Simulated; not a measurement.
# La8AgAl8O24: results and run times by method

The system is a supercell of composition La8AgAl8O24 with a charge of −1 per cell. A run at the PBE0 level (41 atoms, 1×1×1 shifted k mesh) needed 89 s, on 8 threads of an Arm Neoverse V1, building on an earlier run.

Cell: 41 atoms, edges of 5.395, 10.789 and 10.789 Å, angles of 60.2°, 10.88 Å³ per atom. Single points with forces, run with an electronic-structure code. Settings: plane waves to 420 eV with PAW (an earlier set); a 1×1×1 shifted k mesh; no spin polarisation. Each one ran with 8 threads of an Arm Neoverse V1.
- PBE: 5.6 s; gap 0.10 eV, largest force 41.628 eV/Å
- PBE0 (started from an earlier run): 89 s; gap 1.26 eV, largest force 41.607 eV/Å

No ratio is drawn from the two times, since the runs differ in settings. The gap is 1.16 eV wider with PBE0 than with PBE. At one k point in this cell, the results of PBE0 may be off. The forces show that the atoms are well away from equilibrium.

The PBE0 run was launched with `dft run input.yaml --threads 8 --pin off --max-ram 18841MiB --backend cpu --events-out ev --progress --plain --runs-dir out`.

Each time is the wall time of a single run on a host shared with other jobs, which makes it rough. The times of the program are those of a development build of December 2026. Gaps lie between the cell's highest filled and lowest empty level on the k mesh. The 1×1×1 mesh is coarse, and a denser one would cost more. Results belong to these settings; their convergence is not shown here.
